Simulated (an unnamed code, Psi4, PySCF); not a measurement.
# BHS at 19 levels of theory: results, times and hardware

BHS has 3 atoms, and is taken here as neutral and with spin multiplicity 3, which need not be its ground state. A run at the CCSD(T)/def2-QZVPP level (157 basis functions) finished in 46 s in the unnamed code, on 4 threads of an Arm Neoverse V1.

Neighbour distances: B–S 1.77 Å, B–H 1.20 Å. Single points, run with the unnamed code. Settings: unrestricted.

| Method | Basis | Energy (hartree) | Correlation energy (hartree) | Dipole (D) | Wall time | Hardware | Notes |
| --- | --- | --- | --- | --- | --- | --- | --- |
| PBE | cc-pVDZ (37 functions) | −423.31227 | – | – | 1.6 s | 1 thread, AMD EPYC 7R13 (Zen 3) |  |
| r²SCAN | cc-pVDZ (37 functions) | −423.48779 | – | 0.31 | 2.5 s | 1 thread, AMD EPYC 7R13 (Zen 3) | also forces |
| HF | cc-pVDZ (37 functions) | −422.72700 | – | – | 0.37 s | 1 thread, AMD EPYC 7R13 (Zen 3) |  |
| B3LYP | cc-pVDZ (37 functions) | −423.55070 | – | – | 0.85 s | 1 thread, AMD EPYC 7R13 (Zen 3) |  |
| BHLYP | cc-pVDZ (37 functions) | −423.52088 | – | – | 1.1 s | 1 thread, AMD EPYC 7R13 (Zen 3) |  |
| ωB97M-V | cc-pVDZ (37 functions) | −423.48637 | – | 0.33 | 3.6 s | 1 thread, AMD EPYC 7R13 (Zen 3) | also forces |
| B2PLYP | cc-pVDZ (37 functions) | −423.35946 | – | – | 1.3 s | 1 thread, AMD EPYC 7R13 (Zen 3) | 6 frozen orbitals |
| RPA@PBE | cc-pVDZ (37 functions) | −423.03107 | −0.32308 | – | 1.7 s | 1 thread, AMD EPYC 7R13 (Zen 3) | 6 frozen orbitals |
| CCSD(T) | cc-pVDZ (37 functions) | −422.92802 | −0.20101 | – | 2.4 s | 1 thread, AMD EPYC 7R13 (Zen 3) | 6 frozen orbitals; also forces |
| CCSD(T) | def2-QZVPP (157 functions) | −423.02923 | −0.27558 | – | 46 s | 4 threads, Arm Neoverse V1 | 6 frozen orbitals |
| CCSDT(Q) | cc-pVDZ (37 functions) | −422.92994 | −0.20293 | – | 12 s | 1 thread, AMD EPYC 7R13 (Zen 3) | 6 frozen orbitals |
| CCSDTQ | cc-pVDZ (37 functions) | −422.92994 | −0.20294 | – | 32 s | 1 × NVIDIA H100 + 2 threads, AMD EPYC 7R13 (Zen 3) | 6 frozen orbitals |

No ratio to PBE/cc-pVDZ is drawn for the higher levels, because of different hardware or settings or searches for a lower state. CCSDTQ/cc-pVDZ lies 1.92 millihartree below CCSD(T)/cc-pVDZ. A busy host probably lengthened the run of CCSDTQ/cc-pVDZ.

Another geometry was used too. Neighbour distances: B–S 1.60 Å, B–H 1.17 Å. Single points, computed with Psi4 1.11. Settings: def2-TZVPPD (105 functions); unrestricted.

| Method | Energy (hartree) | Correlation energy (hartree) | Dipole (D) | Notes |
| --- | --- | --- | --- | --- |
| PBE | −423.28847 | – | 0.50 | also forces |
| r²SCAN | −423.46222 | – | 0.42 |  |
| PBE0 | −423.32889 | – | 0.39 | also forces |
| DSD-PBEP86 | −423.12171 | – | – | 6 frozen orbitals; density fitting for correlation |
| MP2 | −422.89505 | −0.22059 | – | 6 frozen orbitals |
| MP3 | −422.92483 | −0.25036 | – | 6 frozen orbitals |
| CCSD | −422.92879 | −0.25433 | – | 6 frozen orbitals |

No ratio to PBE is drawn for the higher levels, since the runs differ in hardware and settings. MP2 gives 87 % of the correlation energy of CCSD. A busy host probably lengthened the runs of MP2 and CCSD.

Another geometry was used too. Neighbour distances: B–S 1.59 Å, B–H 1.14 Å. Single points, run with PySCF 2.14.0. Settings: STO-6G (15 functions); unrestricted. Each one ran with 1 thread of an Arm Neoverse V1.

| Method | Energy (hartree) | Correlation energy (hartree) | Dipole (D) | Notes |
| --- | --- | --- | --- | --- |
| PBE | −421.76742 | – | 1.30 |  |
| r²SCAN | −421.97166 | – | 1.19 |  |
| B3LYP | −422.00309 | – | 1.16 |  |
| B2PLYP | −421.78972 | – | – | 6 frozen orbitals |
| MP2 | −421.25933 | −0.03750 | – | 6 frozen orbitals |
| CISD | −421.27978 | −0.05795 | – | 6 frozen orbitals |
| CCSD(T) | −421.29116 | −0.06933 | – | 6 frozen orbitals |
| CCSDT | −421.29519 | −0.07335 | – | 6 frozen orbitals |

CCSDT lies 4.03 millihartree below CCSD(T).

Neighbour distances: B–S 1.60 Å, B–H 1.17 Å. Single points, computed with the unnamed code. Settings: unrestricted. Each one ran with 1 thread of an Arm Neoverse V1.

| Method | Basis | Energy (hartree) | Wall time | Notes |
| --- | --- | --- | --- | --- |
| PBE | def2-TZVPPD (105 functions) | −423.28847 | 1.8 min |  |
| full CI | STO-3G (15 functions) | −418.04806 | 0.66 s | 6 frozen orbitals |

No ratio is drawn from the two times, since the runs differ in settings.

The CCSD(T)/def2-QZVPP run was launched with `dft run in.yaml --threads 4 --pin off --events-out ev --progress --plain --max-ram 9574MiB`.

Times are wall-clock times, each measured once on a host shared with other jobs, which makes it rough. Other jobs may have used the GPU too. The times of the unnamed code are those of a development build of December 2026. Unless noted, its times include a search for a lower state from other starts. The results hold for the settings shown, and need not be converged.
